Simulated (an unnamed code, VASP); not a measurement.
The cost of calculations on KCl

The system is a crystal of composition KCl. A run at the G₀W₀@PBE level (2 atoms, 6×6×6 k mesh) needed 36 s in the unnamed code, on one NVIDIA H100 GPU and 2 threads of an AMD EPYC 7R13 (Zen 3).

Cell: 2 atoms, space group Pm-3m, edges of 3.771 Å, angles of 90°, 26.82 Å³ per atom. Single points, computed with the unnamed code. Settings: no spin polarisation.

Method     Basis                               k mesh  Gap (eV)  Pressure (GPa)  Correlation energy (eV/atom)  Wall time  Hardware                                                 Notes
PBE        PAW, 420 eV                         8×8×8   5.03      1.1             –                             5.9 s      2 threads, Intel Xeon at 2.5 GHz (Skylake/Cascade Lake)  also forces, stress, bands on a path and fields on a grid
r²SCAN     PAW, 500 eV                         6×6×6   5.80      0.0             –                             1.5 s      2 threads, Arm Neoverse V1                               also forces and stress
HF         PAW, 420 eV                         6×6×6   13.59     3.0             –                             1.8 min    2 threads, Intel Xeon at 2.5 GHz (Skylake/Cascade Lake)  also forces, stress and bands on a path
HSE06      PAW, 420 eV                         6×6×6   6.37      0.6             –                             3.0 min    2 threads, Intel Xeon at 2.5 GHz (Skylake/Cascade Lake)  also forces, stress and bands on a path
PBE0       PAW, 420 eV                         6×6×6   7.09      0.6             –                             3.2 min    2 threads, Intel Xeon at 2.5 GHz (Skylake/Cascade Lake)  also forces, stress, bands on a path and fields on a grid
RPA@PBE    norm-conserving potentials, 850 eV  4×4×4   –         –               −13.034                       12 min     1 × NVIDIA H100 + 2 threads, AMD EPYC 7R13 (Zen 3)       response to 425 eV, extrapolated
G₀W₀@LDA   PAW, 420 eV                         4×4×4   7.44      –               –                             20 s       2 threads, Arm Neoverse V1                               201 empty bands; screening to 140 eV; contour deformation
G₀W₀@PBE   PAW, 420 eV                         6×6×6   7.40      –               –                             36 s       1 × NVIDIA H100 + 2 threads, AMD EPYC 7R13 (Zen 3)       87 empty bands; screening to 80 eV; contour deformation
G₀W₀@PBE0  PAW, 420 eV                         4×4×4   8.50      –               –                             18 s       1 × NVIDIA H100 + 2 threads, AMD EPYC 7R13 (Zen 3)       294 empty bands; screening to 180 eV; contour deformation

No ratio to PBE is drawn for the higher levels, since the runs differ in hardware or settings. The 7.44 eV of G₀W₀@LDA is a quasiparticle gap; its starting point has 4.59 eV.

The starting cell is the same as above. Relaxations of cell and atoms, computed with VASP 6.6.1. Settings: plane waves to 600 eV with PAW (Cl, K_sv); no spin polarisation.

Method  k mesh  Relaxed volume (Å³/atom)  Gap (eV)  Hardware
r²SCAN  6×6×6   26.82                     5.81      1 MPI rank, AMD EPYC 9R45 (Zen 5)
HSE06   4×4×4   27.72                     6.21      1 MPI rank, Intel Xeon 6975P-C (Granite Rapids)

r²SCAN and HSE06 include a first step with PBE.

Each step of the HSE06 (VASP) run was launched with:
    mpirun -np 1 vasp_std > vasp.out

Each time is the wall time of a single run on a shared host, where other jobs can slow it. Other jobs may have used the GPU too. The times of the unnamed code are those of a development build of December 2026. Gaps are read on the k mesh, which can miss the band edges. The results hold for the settings shown, and need not be converged.
